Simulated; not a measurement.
# How long does r²SCAN take for C2H5F3OZr?

C2H5F3OZr has 12 atoms, and is taken here as neutral and with spin multiplicity 1. A run at the r²SCAN-D4/def2-SVP level (140 basis functions) took 3.6 s, on 2 threads of an Arm Neoverse V2.

Neighbour distances include: Zr–F 1.86 Å, Zr–O 1.86 Å, Zr–C 2.68 Å, C–O 1.41 Å. Single points, computed with an electronic-structure code. Each one ran with 2 threads of an Arm Neoverse V2.
- r²SCAN-D4 (def2-SVP, 140 functions; no search from other starts; core potential): 3.6 s; energy −500.79595 hartree, HOMO–LUMO gap 6.56 eV
- HF (STO-3G, 62 functions): 0.58 s; energy −3949.26943 hartree

No ratio is drawn from the two times, since the runs differ in settings.

The r²SCAN-D4/def2-SVP run was launched with `dft run input.yaml --threads 2 --pin off --max-ram 6090MiB --events-out events.jsonl --progress --plain --runs-dir runs`.

Each time is the wall time of a single run on a host shared with other jobs, which makes it rough. The times of the program are those of a development build of December 2026. Unless noted, its times include a search for a lower state from other starts. The results hold for the settings shown, and need not be converged.
